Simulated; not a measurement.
# Ba8Ti8O23I: results and run times by method

The system is a supercell of composition Ba8Ti8O23I with a charge of −1 per cell. A run at the HSE06 level (40 atoms, 1×1×1 shifted k mesh) finished in 3.5 min, on 7 threads of an Arm Neoverse V2. Every run below took under five minutes.

Starting cell: 40 atoms, edges of 7.940 Å, angles of 90°, 12.52 Å³ per atom. Relaxation of the atoms, run with an electronic-structure code. Further output: populations. Settings: plane waves to 420 eV with PAW; a 1×1×1 shifted k mesh; no spin polarisation; symmetry off. PBEsol took 69 s on 7 threads of an Arm Neoverse V2. Result: gap 0.05 eV.

Cell: 40 atoms, edges of 7.940 Å, angles of 90°, 12.52 Å³ per atom. Its atoms' positions may differ from those above. Single point with forces, populations and analysis of states, computed with an electronic-structure code. Settings: plane waves to 420 eV with PAW; a 1×1×1 shifted k mesh; no spin polarisation; symmetry off. HSE06 took 3.5 min on 7 threads of an Arm Neoverse V2. Result: gap 0.44 eV, largest force 0.486 eV/Å.

At one k point in this cell, the results of HSE06 may be off.

The HSE06 run was launched with `dft run in.yaml --threads 7 --pin off --max-ram 13300MiB --runs-dir r --events-out ev --progress --plain`.

Each time is the wall time of a single run on a shared host, where other jobs can slow it. The times of the program are those of a development build of December 2026. Gaps lie between the cell's highest filled and lowest empty level on the k mesh. The 1×1×1 mesh is coarse, and a denser one would cost more. The results hold for the settings shown, and need not be converged.
